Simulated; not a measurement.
KCoAu3C6N6: results and run times by method

The system is a crystal of composition KCoAu3C6N6. A run at the r²SCAN level (17 atoms, 5×5×4 k mesh) needed 10 min, on 2 threads of an Intel Xeon at 2.5 GHz (Skylake/Cascade Lake).

Starting cell: 17 atoms, space group P312, edges of 6.828, 6.828 and 7.808 Å, angles of 90°, 90° and 120°, 18.54 Å³ per atom. Relaxation of the atoms, computed with an electronic-structure code. Further output: populations and field gradients. Settings: plane waves to 420 eV with PAW; a 5×5×4 k mesh; spin-polarised. PBE took 7.2 min on 2 threads of an Intel Xeon at 2.5 GHz (Skylake/Cascade Lake). Result: gap 0.45 eV, net moment 3.00 μB.

Cell: 17 atoms, space group P312, edges of 6.828, 6.828 and 7.808 Å, angles of 90°, 90° and 120°, 18.54 Å³ per atom. Single point with forces, stress, populations and field gradients, run with an electronic-structure code. Settings: plane waves to 500 eV with PAW; a 5×5×4 k mesh; spin-polarised. r²SCAN took 10 min on 2 threads of an Intel Xeon at 2.5 GHz (Skylake/Cascade Lake). Result: gap 1.41 eV, pressure −1.9 GPa, largest force 0.941 eV/Å, net moment 3.00 μB.

The forces show that the atoms are well away from equilibrium.

The r²SCAN run was launched with:
    dft run input.yaml --threads 2 --pin off --max-ram 5120MiB --backend cpu --events-out ev --progress --plain --runs-dir out

Times are wall-clock times, each measured once on a shared host, where other jobs can slow it. The times of the program are those of a development build of December 2026. With spin, its times can include a search for a lower state. Gaps are read on the k mesh, which can miss the band edges. Results belong to these settings; their convergence is not shown here.
